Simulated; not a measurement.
BP2H3 at 3 levels of theory: results, times and hardware

BP2H3 (SMILES [BH-]1=P[PH2+]1) has 6 atoms, and is taken here as neutral and with spin multiplicity 1. A run at the CCSD(T)/def2-TZVPP level (157 basis functions) took 25 s, on 1 thread of an Arm Neoverse V2. Every run below took under a minute.

Neighbour distances: P–P 2.16 Å, B–P 1.81 to 1.89 Å, P–H 1.43 Å, B–H 1.20 Å. Single points, run with an electronic-structure code. Hardware for each run: 1 thread of an Arm Neoverse V2.

Method   Basis                       Energy (hartree)  Correlation energy (hartree)  HOMO–LUMO gap (eV)  Dipole (D)  Wall time  Notes
PBE0     def2-TZVPD (150 functions)  −709.06237        –                             5.65                2.03        5.1 s      also forces
CCSD(T)  def2-TZVPP (157 functions)  −708.36421        −0.46931                      –                   –           25 s       11 frozen orbitals

No cost ratio is given, since the runs differ in settings.

Another geometry was used too. Neighbour distances: P–P 2.16 Å, B–P 1.75 to 1.94 Å, P–H 1.39 Å, B–H 1.16 Å. Single point, computed with an electronic-structure code. Settings: def2-SVP (65 functions); no search from other starts. r²SCAN-D4 took 1.5 s on 1 thread of an Arm Neoverse V2. Result: energy −709.01609 hartree, HOMO–LUMO gap 4.26 eV.

The CCSD(T)/def2-TZVPP run was launched with:
    dft run input.yaml --threads 1 --pin off --max-ram 2610MiB --events-out events.jsonl --progress --plain --runs-dir runs

Times are wall-clock times, each measured once on a shared host, where other jobs can slow it. The times of the program are those of a development build of December 2026. Unless noted, its times include a search for a lower state from other starts. The results hold for the settings shown, and need not be converged.
